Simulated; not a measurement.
# What r²SCAN and CCSD(T) cost for SnSiH2Br

SnSiH2Br (SMILES Br[SiH]=[SnH]) has 5 atoms, and is taken here as neutral and with spin multiplicity 2. A run at the CCSD(T)/def2-SVP level (86 basis functions) took 65 s, on 1 thread of an Intel Xeon at 2.5 GHz (Skylake/Cascade Lake). Every run below took under five minutes.

Neighbour distances: Sn–Si 2.58 Å, Si–Br 2.25 Å, Sn–H 1.80 Å, Si–H 1.52 Å. Single points, run with an electronic-structure code. Settings: unrestricted; core potential. Each one ran with 1 thread of an Intel Xeon at 2.5 GHz (Skylake/Cascade Lake).
- PBE0 (def2-TZVPD, 174 functions; also forces): 44 s; energy −3078.74729 hartree, dipole 1.58 D
- MP2 (def2-TZVPP, 168 functions; 18 frozen orbitals): 41 s; energy −3076.56491 hartree, correlation energy −0.68673 hartree
- CCSD(T) (def2-SVP, 86 functions; 18 frozen orbitals): 65 s; energy −3075.90283 hartree, correlation energy −0.45166 hartree

No ratio to PBE0/def2-TZVPD is drawn for MP2/def2-TZVPP or CCSD(T)/def2-SVP, since the runs differ in settings.

Another geometry was used too. Neighbour distances: Sn–Si 2.49 Å, Si–Br 2.25 Å, Sn–H 1.80 Å, Si–H 1.47 Å. Single point, computed with an electronic-structure code. Settings: def2-SVP (86 functions); unrestricted; no search from other starts; core potential. r²SCAN-D4 took 13 s on 1 thread of an Intel Xeon at 2.5 GHz (Skylake/Cascade Lake). Result: energy −3078.78542 hartree.

A busy host probably lengthened the run of r²SCAN-D4.

The CCSD(T)/def2-SVP run was launched with `dft run input.yaml --threads 1 --pin off --max-ram 2610MiB --events-out events.jsonl --progress --plain --runs-dir runs`.

Times are wall-clock times, each measured once on a shared host, where other jobs can slow it. The program was a development build of December 2026, and later builds may differ in speed. Unless noted, its times include a search for a lower state from other starts. The results hold for the settings shown, and need not be converged.
